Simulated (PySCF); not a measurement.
# What KT3 and B3LYP cost for C7H24ClN3Si4

C7H24ClN3Si4 (SMILES C=C[SiH](C)N[SiH](C)N[SiH](Cl)N[Si](C)(C)C) has 39 atoms, and is taken here as neutral and with spin multiplicity 1. A run at the B3LYP/6-31G* level (278 basis functions) took 2.0 min in PySCF, on 1 thread of an Arm Neoverse N1.

Neighbour distances include: Si–Cl 2.02 Å, Si–N 1.72 to 1.75 Å, Si–C 1.88 to 1.91 Å, C–C 1.32 Å. Single point, computed with PySCF 2.14.0 (with in-house routines). Settings: 6-31G* (278 functions); density fitting. B3LYP took 2.0 min on 1 thread of an Arm Neoverse N1. Result: energy −2063.85355 hartree, HOMO–LUMO gap 6.48 eV, dipole 1.93 D.

The geometry is the same as above. NMR calculation with fields on a grid, run with PySCF 2.14.0 (with in-house routines). Settings: 6-31G* (278 functions); density fitting. KT3 took 5.7 min on 1 thread of an Arm Neoverse N1. Result: mean C shielding 157.6 ppm, mean H shielding 31.01 ppm, HOMO–LUMO gap 4.70 eV.

Each time is the wall time of a single run on a host shared with other jobs, which makes it rough. The results hold for the settings shown, and need not be converged.
